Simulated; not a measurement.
# The cost of calculations on CH3F4OTa

CH3F4OTa (SMILES C[O][Ta]([F])([F])([F])[F]) has 10 atoms, and is taken here as neutral and with spin multiplicity 3, which need not be its ground state. A run at the PBE0/def2-SVPD level (194 basis functions) took 62 s, on 2 threads of an Arm Neoverse V2. Every run below took under five minutes.

Neighbour distances: Ta–F 1.88 to 1.89 Å, Ta–O 1.83 Å, C–O 1.40 Å, C–H 1.10 Å. Single point, run with an electronic-structure code. Settings: def2-SVPD (194 functions); unrestricted; core potential. PBE0 took 62 s on 2 threads of an Arm Neoverse V2. Result: energy −570.71664 hartree.

Another geometry was used too. Neighbour distances: Ta–F 1.83 to 1.85 Å, Ta–O 1.77 Å, C–O 1.40 Å, C–H 1.09 to 1.10 Å. Single point, run with an electronic-structure code. Settings: def2-SVP (131 functions); unrestricted; no search from other starts; core potential. r²SCAN-D4 took 18 s on 2 threads of an Arm Neoverse V2. Result: energy −570.98853 hartree.

The PBE0/def2-SVPD run was launched with `dft run input.yaml --threads 2 --pin off --max-ram 6090MiB --events-out events.jsonl --progress --plain --runs-dir runs`.

Times are wall-clock times, each measured once on a shared host, where other jobs can slow it. The times of the program are those of a development build of December 2026. Unless noted, its times include a search for a lower state from other starts. Results belong to these settings; their convergence is not shown here.
